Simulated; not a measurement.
# The cost of calculations on Te5

Te5 has 5 atoms, and is taken here with a charge of +1 and with spin multiplicity 2. A run at the CCSD(T)/def2-SVP level (130 basis functions) took 67 s, on 4 threads of an AMD EPYC 9R45 (Zen 5), building on an earlier run. Every run below took under five minutes.

Neighbour distances: Te–Te 2.61 to 2.87 Å. Single points, computed with an electronic-structure code. Settings: unrestricted; no search from other starts; core potential; started from an earlier run. Hardware for each run: 4 threads of an AMD EPYC 9R45 (Zen 5).

| Method | Basis | Energy (hartree) | Correlation energy (hartree) | Wall time | Notes |
| --- | --- | --- | --- | --- | --- |
| PBE-D4 | def2-TZVP (250 functions) | −1339.98855 | – | 2.9 s | also forces |
| revPBE-D4 | def2-TZVP (250 functions) | −1340.24869 | – | 2.6 s |  |
| r²SCAN-D4 | def2-TZVP (250 functions) | −1340.51536 | – | 4.8 s |  |
| B3LYP-D4 | def2-TZVP (250 functions) | −1340.44208 | – | 8.0 s |  |
| PBE0-D4 | def2-TZVP (250 functions) | −1340.05241 | – | 5.5 s |  |
| r²SCANh-D4 | def2-TZVP (250 functions) | −1340.45392 | – | 11 s |  |
| MP2 | def2-TZVP (250 functions) | −1337.13623 | −2.26770 | 8.5 s | 20 frozen orbitals |
| CCSD(T) | def2-SVP (130 functions) | −1335.42796 | −0.62327 | 67 s | 20 frozen orbitals |

No ratio to PBE-D4/def2-TZVP is drawn for the higher levels, since the runs differ in settings.

The CCSD(T)/def2-SVP run was launched with `dft run in.yaml --threads 4 --pin off --events-out ev --progress --plain --max-ram 4787MiB`.

Times are wall-clock times, each measured once on a host shared with other jobs, which makes it rough. The times of the program are those of a development build of December 2026. Results belong to these settings; their convergence is not shown here.
